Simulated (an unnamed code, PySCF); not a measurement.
# How long does CCSD(T) take for C5H9BS?

C5H9BS (SMILES C#CB(CC)SC) has 16 atoms, and is taken here as neutral and with spin multiplicity 1. A run at the CCSD(T)/def2-SVP level (147 basis functions) took 27 s in the unnamed code, on 4 threads of an Arm Neoverse V2.

Neighbour distances include: C–S 1.82 Å, B–S 1.79 Å, C–C 1.22 to 1.53 Å, B–C 1.52 to 1.58 Å. Single points, computed with the unnamed code. Hardware for each run: 4 threads of an Arm Neoverse V2.

| Method | Basis | Energy (hartree) | Correlation energy (hartree) | Wall time | Notes |
| --- | --- | --- | --- | --- | --- |
| MP2 | def2-TZVPP (354 functions) | −617.97422 | −1.10340 | 9.0 s | 11 frozen orbitals |
| CCSD(T) | def2-SVP (147 functions) | −617.49762 | −1.00406 | 27 s | 11 frozen orbitals |

No cost ratio is given, since the runs differ in settings.

Another geometry was used too. Neighbour distances include: C–S 1.83 Å, B–S 1.78 Å, C–C 1.21 to 1.53 Å, B–C 1.51 to 1.59 Å. NMR calculation with field gradients and fields on a grid, computed with PySCF 2.14.0 (with in-house routines). Settings: pcSseg-1 (171 functions); density fitting; PBE0. Result: mean C shielding 133.4 ppm, mean H shielding 29.84 ppm, HOMO–LUMO gap 5.92 eV.

Neighbour distances include: C–S 1.83 Å, B–S 1.78 Å, C–C 1.21 to 1.53 Å, B–C 1.51 to 1.59 Å. Single point, computed with the unnamed code. Settings: def2-SVP (147 functions); no search from other starts. r²SCAN-D4 took 1.7 s on 4 threads of an Arm Neoverse V2. Result: energy −618.51642 hartree.

The CCSD(T)/def2-SVP run was launched with `dft run input.yaml --threads 4 --pin off --max-ram 7830MiB --events-out events.jsonl --progress --plain --runs-dir runs`.

Each time is the wall time of a single run on a shared host, where other jobs can slow it. The unnamed code was a development build of December 2026, and later builds may differ in speed. Unless noted, its times include a search for a lower state from other starts. Results belong to these settings; their convergence is not shown here.
